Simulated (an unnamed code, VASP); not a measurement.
How long does PBE0 take for LiCaPb?

The system is a crystal of composition LiCaPb. A run at the PBE0 level (9 atoms, 3×3×1 k mesh) took 14 min in VASP, with 4 MPI ranks on an Intel Xeon Platinum 8375C (Ice Lake).

Starting cell: 9 atoms, space group P-6m2, edges of 4.949, 4.949 and 10.962 Å, angles of 90°, 90° and 120°, 25.83 Å³ per atom. Relaxations of cell and atoms, run with the unnamed code. Settings: no spin polarisation.

Method  Basis        k mesh   Relaxed volume (Å³/atom)  Gap (eV)  Notes
PBE     PAW, 420 eV  12×12×4  26.26                     none      also fields on a grid
r²SCAN  PAW, 500 eV  9×9×4    25.77                     none

Another cell: 9 atoms, space group P-6m2, edges of 5.010, 5.010 and 11.162 Å, angles of 90°, 90° and 60°, 26.96 Å³ per atom. Single point with forces, stress and fields on a grid, computed with VASP 6.6.1. Settings: plane waves to 650 eV with PAW (Ca_sv, Li_sv, Pb_d); a 3×3×1 k mesh; no spin polarisation. PBE0 (PRECFOCK = Fast) took 14 min with 4 MPI ranks on an Intel Xeon Platinum 8375C (Ice Lake). Result: no gap, pressure −1.5 GPa, largest force 0.234 eV/Å.

The time of PBE0 includes a first step with PBE, which took 68 s.

Each step of the PBE0 run was launched with:
    mpirun -np 4 vasp_std > vasp.out

Each time is the wall time of a single run on a shared host, where other jobs can slow it. The unnamed code was a development build of December 2026. The 3×3×1 mesh is coarse, and a denser one would cost more. Results belong to these settings; their convergence is not shown here.
